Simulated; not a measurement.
What PBEsol and r²SCAN cost for PtHgF6

The system is a periodic cell of composition PtHgF6. A relaxation of cell and atoms at the r²SCAN+rVV10 level (8 atoms, 6×6×6 k mesh) finished in 2.2 min, on 4 threads of an Arm Neoverse V1. Every run below took under five minutes.

Starting cell: 8 atoms, edges of 5.191, 5.178 and 5.757 Å, angles of 63.3°, 89.9° and 60°, 14.33 Å³ per atom. Relaxation of cell and atoms, run with an electronic-structure code. Further output: fields on a grid. Settings: plane waves to 500 eV with PAW; a 6×6×6 k mesh; no spin polarisation. r²SCAN+rVV10 took 2.2 min on 4 threads of an Arm Neoverse V1. Result: relaxed volume 13.63 Å³/atom, gap 2.42 eV.

Starting cell: 8 atoms, space group P1, edges of 5.230, 5.146 and 5.785 Å, angles of 63.2°, 89.2° and 59.1°, 14.29 Å³ per atom. Relaxation of cell and atoms, run with an electronic-structure code. Settings: plane waves to 420 eV with PAW; a 4×4×4 k mesh; no spin polarisation. PBEsol took 50 s on 4 threads of an Arm Neoverse V1. Result: relaxed volume 14.32 Å³/atom, gap 1.76 eV.

The r²SCAN+rVV10 run was launched with:
    dft run input.yaml --threads 4 --pin off --max-ram 4608MiB --backend cpu --events-out ev --progress --plain --runs-dir out

Each time is the wall time of a single run on a host shared with other jobs, which makes it rough. The times of the program are those of a development build of December 2026. Gaps are read on the k mesh, which can miss the band edges. The results hold for the settings shown, and need not be converged.
